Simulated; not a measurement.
How long does CCSD(T) take for C6H9N?

C6H9N (SMILES C#CC1(N)CCC1) has 16 atoms, and is taken here as neutral and with spin multiplicity 1. A run at the CCSD(T)/def2-SVP level (143 basis functions) needed 71 s, on 2 threads of an Arm Neoverse V1. Every run below took under five minutes.

Neighbour distances: C–N 1.46 Å, C–C 1.21 to 1.56 Å, N–H 1.02 Å, C–H 1.07 to 1.10 Å. Single points, computed with an electronic-structure code. Each one ran with 2 threads of an Arm Neoverse V1.

Method   Basis                       Energy (hartree)  Correlation energy (hartree)  Wall time  Notes
MP2      def2-TZVPP (343 functions)  −288.09399        −1.19216                      23 s       7 frozen orbitals
CCSD(T)  def2-SVP (143 functions)    −287.66165        −1.07769                      71 s       7 frozen orbitals

No cost ratio is given, since the runs differ in settings.

Another geometry was used too. Neighbour distances: C–N 1.45 Å, C–C 1.20 to 1.56 Å, N–H 1.01 Å, C–H 1.05 to 1.09 Å. Single point, run with an electronic-structure code. Settings: def2-SVP (143 functions); no search from other starts. r²SCAN-D4 took 4.2 s on 2 threads of an Arm Neoverse V1. Result: energy −288.30984 hartree, HOMO–LUMO gap 5.92 eV.

The CCSD(T)/def2-SVP run was launched with:
    dft run input.yaml --threads 2 --pin off --max-ram 5220MiB --events-out events.jsonl --progress --plain --runs-dir runs

Times are wall-clock times, each measured once on a shared host, where other jobs can slow it. The program was a development build of December 2026, and later builds may differ in speed. Unless noted, its times include a search for a lower state from other starts. Results belong to these settings; their convergence is not shown here.
